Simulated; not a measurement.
# What PBE and CCSD(T) cost for CH3GaO

CH3GaO has 6 atoms, and is taken here with a charge of +1 and with spin multiplicity 2. A run at the CCSD(T)/def2-TZVPP level (152 basis functions) needed 66 s, on 4 threads of an Arm Neoverse V1, building on an earlier run.

Neighbour distances: Ga–C 2.22 Å, C–O 1.12 Å, Ga–H 1.57 Å. Single points, computed with an electronic-structure code. Settings: unrestricted. Hardware for each run: 4 threads of an Arm Neoverse V1.

| Method | Basis | Energy (hartree) | Correlation energy (hartree) | Wall time | Notes |
| --- | --- | --- | --- | --- | --- |
| PBE-D4 | def2-TZVP (128 functions) | −2039.18651 | – | 1.6 s | no search from other starts; started from an earlier run |
| r²SCAN-D4 | def2-TZVP (128 functions) | −2039.53389 | – | 6.5 s | no search from other starts; started from an earlier run |
| PBE0-D4 | def2-TZVP (128 functions) | −2039.21792 | – | 9.0 s |  |
| CCSD(T) | def2-TZVPP (152 functions) | −2038.00265 | −0.62586 | 66 s | 11 frozen orbitals; no search from other starts; started from an earlier run |

No ratio to PBE-D4/def2-TZVP is drawn for r²SCAN-D4/def2-TZVP, PBE0-D4/def2-TZVP or CCSD(T)/def2-TZVPP, because of different settings or a start from an earlier run.

The CCSD(T)/def2-TZVPP run was launched with `dft run in.yaml --threads 4 --pin off --events-out ev --progress --plain --max-ram 3916MiB`.

Each time is the wall time of a single run on a shared host, where other jobs can slow it. The program was a development build of December 2026, and later builds may differ in speed. Unless noted, its times include a search for a lower state from other starts. The results hold for the settings shown, and need not be converged.
